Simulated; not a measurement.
# How long does PBE0 take for C17H13F9O3S2?

C17H13F9O3S2 has 44 atoms, and is taken here with a charge of +1 and with spin multiplicity 2. A run at the PBE0-D4/def2-TZVP level (1051 basis functions) took 30 s, on one NVIDIA H100 GPU and 2 threads of an AMD EPYC 7R13 (Zen 3). Every run below took under a minute.

Neighbour distances include: S–O 1.46 to 1.50 Å, C–S 1.78 to 1.87 Å, C–F 1.33 to 1.36 Å, C–C 1.40 to 1.55 Å. No bond of normal length joins C13H13S and C4F9O3S, which come within 2.38 Å. Single points, computed with an electronic-structure code. Settings: def2-TZVP (1051 functions); unrestricted; no search from other starts; density fitting. Each run used one NVIDIA H100 GPU and 2 threads of an AMD EPYC 7R13 (Zen 3).
- PBE-D4 (started from an earlier run): 27 s; energy −2574.52320 hartree
- BHLYP-D4 (started from an earlier run): 25 s; energy −2575.84678 hartree
- PBE0-D4: 30 s; energy −2574.57875 hartree

No ratio to PBE-D4 is drawn for BHLYP-D4 or PBE0-D4, because of different settings or a start from an earlier run.

The PBE0-D4 run was launched with `dft run in.yaml --threads 2 --pin off --events-out ev --progress --plain --max-ram 22528MiB --backend cuda --devices 0, --max-vram 18GiB`.

Each time is the wall time of a single run on a host shared with other jobs, which makes it rough. Other jobs may have used the GPU too. The program was a development build of December 2026, and later builds may differ in speed. Results belong to these settings; their convergence is not shown here.
